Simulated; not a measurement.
# Timings for Ca2AuSb: PBE and r²SCAN

The system is a crystal of composition Ca2AuSb. A relaxation of cell and atoms at the r²SCAN level (4 atoms, 8×8×8 k mesh) needed 43 s, on 1 thread of an Arm Neoverse V1. Every run below took under a minute.

Starting cell: 4 atoms, space group Fm-3m, edges of 5.306 Å, angles of 60°, 26.40 Å³ per atom. Relaxations of cell and atoms, computed with an electronic-structure code. Settings: an 8×8×8 k mesh; no spin polarisation. Each one ran with 1 thread of an Arm Neoverse V1.

| Method | Basis | Relaxed volume (Å³/atom) | Gap (eV) | Wall time |
| --- | --- | --- | --- | --- |
| PBE | PAW, 420 eV | 26.65 | 0.20 | 19 s |
| r²SCAN | PAW, 500 eV | 26.19 | 0.51 | 43 s |

No ratio is drawn from the two times, since the runs differ in settings.

The r²SCAN run was launched with `dft run input.yaml --threads 1 --pin off --max-ram 2560MiB --backend cpu --events-out ev --progress --plain --runs-dir out`.

Each time is the wall time of a single run on a shared host, where other jobs can slow it. The times of the program are those of a development build of December 2026. Gaps are read on the k mesh, which can miss the band edges. The results hold for the settings shown, and need not be converged.
